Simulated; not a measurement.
The cost of calculations on In32AsO46

The system is a supercell of composition In32AsO46 with a charge of +2 per cell. A run at the HSE06 level (79 atoms, 1×1×1 shifted k mesh) took 51 s, on one NVIDIA GB200 GPU and 8 threads of an Arm Neoverse V2. Every run below took under a minute.

Cell: 79 atoms, edges of 10.161 Å, angles of 90°, 13.28 Å³ per atom. Single point with forces, populations and analysis of states, run with an electronic-structure code. Settings: plane waves to 420 eV with PAW; a 1×1×1 shifted k mesh; spin-polarised; symmetry off. HSE06 took 51 s on one NVIDIA GB200 GPU and 8 threads of an Arm Neoverse V2. Result: gap 1.40 eV, largest force 0.256 eV/Å, net moment 1.00 μB.

Starting cell: 79 atoms, edges of 10.161 Å, angles of 90°, 13.28 Å³ per atom. Its atoms' positions may differ from those above. Relaxation of the atoms, run with an electronic-structure code. Further output: populations. Settings: plane waves to 420 eV with PAW; a 1×1×1 shifted k mesh; spin-polarised; symmetry off. PBEsol took 9.5 s on one NVIDIA GB200 GPU and 8 threads of an Arm Neoverse V2. Result: gap 0.46 eV, net moment 1.00 μB.

The HSE06 run was launched with:
    dft run in.yaml --threads 8 --pin off --max-ram 118750MiB --runs-dir r --events-out ev --progress --plain --backend cuda --devices 0, --max-vram 170GiB

Times are wall-clock times, each measured once on a shared host, where other jobs can slow it. Other jobs may have used the GPU too. The program was a development build of December 2026, and later builds may differ in speed. With spin, its times can include a search for a lower state. Gaps lie between the cell's highest filled and lowest empty level on the k mesh. The results hold for the settings shown, and need not be converged.
